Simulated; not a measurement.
# C4H14BN: results and run times by method

C4H14BN (SMILES C[BH2-][NH2+]C(C)C) has 20 atoms, and is taken here as neutral and with spin multiplicity 1. A run at the CCSD(T)/def2-SVP level (154 basis functions) finished in 33 s, on 4 threads of an Arm Neoverse V1. Every run below took under a minute.

Neighbour distances include: C–N 1.48 Å, C–C 1.52 Å, B–N 1.64 Å, B–C 1.61 Å. Single points, computed with an electronic-structure code. Each run used 4 threads of an Arm Neoverse V1.

| Method | Basis | Energy (hartree) | Correlation energy (hartree) | Wall time | Notes |
| --- | --- | --- | --- | --- | --- |
| MP2 | def2-TZVPP (382 functions) | −239.91952 | −1.06626 | 9.3 s | 6 frozen orbitals |
| CCSD(T) | def2-SVP (154 functions) | −239.57945 | −0.98623 | 33 s | 6 frozen orbitals |

No cost ratio is given, since the runs differ in settings.

Another geometry was used too. Neighbour distances include: C–N 1.47 Å, C–C 1.52 to 1.53 Å, B–N 1.65 Å, B–C 1.62 Å. Single point, run with an electronic-structure code. Settings: def2-SVP (154 functions); no search from other starts. r²SCAN-D4 took 1.9 s on 4 threads of an Arm Neoverse V1. Result: energy −240.13817 hartree.

The CCSD(T)/def2-SVP run was launched with `dft run input.yaml --threads 4 --pin off --max-ram 7830MiB --events-out events.jsonl --progress --plain --runs-dir runs`.

Times are wall-clock times, each measured once on a shared host, where other jobs can slow it. The times of the program are those of a development build of December 2026. Unless noted, its times include a search for a lower state from other starts. Results belong to these settings; their convergence is not shown here.
